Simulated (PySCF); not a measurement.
# C7H9NO: results and run times by method

C7H9NO (SMILES CCOc1ccncc1) has 18 atoms, and is taken here as neutral and with spin multiplicity 1. An NMR calculation at the PBE0/pcSseg-1 level (198 basis functions) needed 28 s in PySCF, on 1 thread of an Arm Neoverse V1. Every run below took under a minute.

Neighbour distances: C–O 1.35 to 1.42 Å, C–N 1.32 Å, C–C 1.38 to 1.53 Å, C–H 1.08 to 1.10 Å. NMR calculations, computed with PySCF 2.14.0 (with in-house routines). Settings: pcSseg-1 (198 functions); density fitting. Each run used 1 thread of an Arm Neoverse V1.
- CAM-B3LYP: 42 s; mean C shielding 69.0 ppm, mean H shielding 26.90 ppm, HOMO–LUMO gap 9.14 eV
- PBE0: 28 s; mean C shielding 73.9 ppm, mean H shielding 26.82 ppm, HOMO–LUMO gap 6.79 eV

Each time is the wall time of a single run on a host shared with other jobs, which makes it rough. Results belong to these settings; their convergence is not shown here.
